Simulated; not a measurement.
# Si9H12F2: results and run times by method

Si9H12F2 has 23 atoms, and is taken here as neutral and with spin multiplicity 1. A run at the CCSD(T)/def2-TZVP level (420 basis functions) took 32 s, on one NVIDIA H100 GPU and 4 threads of an AMD EPYC 7R13 (Zen 3). Every run below took under a minute.

Neighbour distances: Si–Si 2.35 to 2.39 Å, Si–F 1.64 Å, Si–H 1.50 Å. Single points, run with an electronic-structure code. Hardware for each run: one NVIDIA H100 GPU and 4 threads of an AMD EPYC 7R13 (Zen 3).

| Method | Basis | Energy (hartree) | Dipole (D) | Wall time | Notes |
| --- | --- | --- | --- | --- | --- |
| LDA | def2-TZVPP | −2800.96740 | 2.63 | 3.1 s | also forces |
| PBE-D4 | def2-TZVPP | −2811.20571 | 2.43 | 2.7 s | also forces |
| B97M-V | def2-TZVPP | −2811.97839 | 2.28 | 4.6 s | also forces |
| r²SCAN-D4 | def2-TZVPP | −2812.39839 | 2.49 | 3.3 s | also forces |
| B3LYP-D4 | def2-TZVPP | −2812.93302 | 2.60 | 3.8 s | also forces |
| PBE0-D4 | def2-TZVPP | −2811.45919 | 2.65 | 3.3 s | also forces |
| ωB97M-V | def2-TZVPP | −2812.43419 | 2.56 | 6.6 s | also forces |
| B2PLYP | def2-TZVPP | −2811.48007 | – | 4.5 s |  |
| MP2 | def2-TZVPP | −2808.16077 | – | 3.1 s |  |
| CCSD(T) | def2-TZVP (420 functions) | −2808.31996 | – | 32 s |  |

No ratio to PBE-D4/def2-TZVPP is drawn for the higher levels, because of different settings or a GPU on a shared host.

Times are wall-clock times, each measured once on a host shared with other jobs, which makes it rough. Other jobs may have used the GPU too. The times of the program are those of a development build of December 2026. Unless noted, its times include a search for a lower state from other starts. Results belong to these settings; their convergence is not shown here.
